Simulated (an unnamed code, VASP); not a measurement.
# How long does r²SCAN take for BeLu2Te4?

The system is a crystal of composition BeLu2Te4. A relaxation of cell and atoms at the r²SCAN+rVV10 level (7 atoms, 4×4×6 k mesh) needed 1.8 min in the unnamed code, on 4 threads of an Arm Neoverse V2.

Starting cell: 7 atoms, space group Cmmm, edges of 7.226, 7.226 and 3.997 Å, angles of 90°, 90° and 107°, 28.50 Å³ per atom. Relaxation of cell and atoms, computed with the unnamed code. Settings: plane waves to 500 eV with PAW; a 4×4×6 k mesh; no spin polarisation. r²SCAN+rVV10 took 1.8 min on 4 threads of an Arm Neoverse V2. Result: relaxed volume 29.15 Å³/atom, no gap.

The cell is the same as at the start above. Single point with forces and stress, run with VASP 6.6.1. Settings: plane waves to 600 eV with PAW (Be, Lu, Te); a 4×4×6 k mesh; no spin polarisation. PBEsol result: no gap, pressure 0.2 GPa, largest force 0.012 eV/Å.

The r²SCAN+rVV10 run was launched with `dft run input.yaml --threads 4 --pin off --max-ram 4608MiB --backend cpu --events-out ev --progress --plain --runs-dir out`.

Times are wall-clock times, each measured once on a host shared with other jobs, which makes it rough. The unnamed code was a development build of December 2026, and later builds may differ in speed. Results belong to these settings; their convergence is not shown here.
